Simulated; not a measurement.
# C4H13FO4Si at 8 levels of theory: results, times and hardware

C4H13FO4Si has 23 atoms, and is taken here as neutral and with spin multiplicity 1. A run at the CCSD(T)/def2-TZVPP level needed 42 s, on one NVIDIA H100 GPU and 4 threads of an AMD EPYC 7R13 (Zen 3). Every run below took under a minute.

Neighbour distances: Si–O 1.63 to 1.67 Å, C–O 1.41 Å, F–H 0.95 Å, C–H 1.10 Å. No bond of normal length joins C4H12O4Si and HF, which come within 1.61 Å. Single points, computed with an electronic-structure code. Settings: def2-TZVPP. Each one ran with one NVIDIA H100 GPU and 4 threads of an AMD EPYC 7R13 (Zen 3).

| Method | Energy (hartree) | Dipole (D) | Wall time | Notes |
| --- | --- | --- | --- | --- |
| PBE-D4 | −850.13067 | 2.35 | 2.3 s | also forces |
| r²SCAN-D4 | −850.59940 | 2.38 | 2.4 s | also forces |
| B3LYP-D4 | −850.97135 | 2.38 | 2.4 s | also forces |
| PBE0-D4 | −850.18452 | 2.38 | 2.2 s | also forces |
| ωB97M-V | −850.68629 | 2.36 | 3.7 s | also forces |
| PBE-QIDH | −850.01966 | – | 3.0 s |  |
| MP2 | −849.32609 | – | 2.0 s |  |
| CCSD(T) | −849.46238 | – | 42 s |  |

No ratio to PBE-D4 is drawn for the higher levels, because of different settings or a GPU on a shared host.

Times are wall-clock times, each measured once on a host shared with other jobs, which makes it rough. Other jobs may have used the GPU too. The times of the program are those of a development build of December 2026. Unless noted, its times include a search for a lower state from other starts. The results hold for the settings shown, and need not be converged.
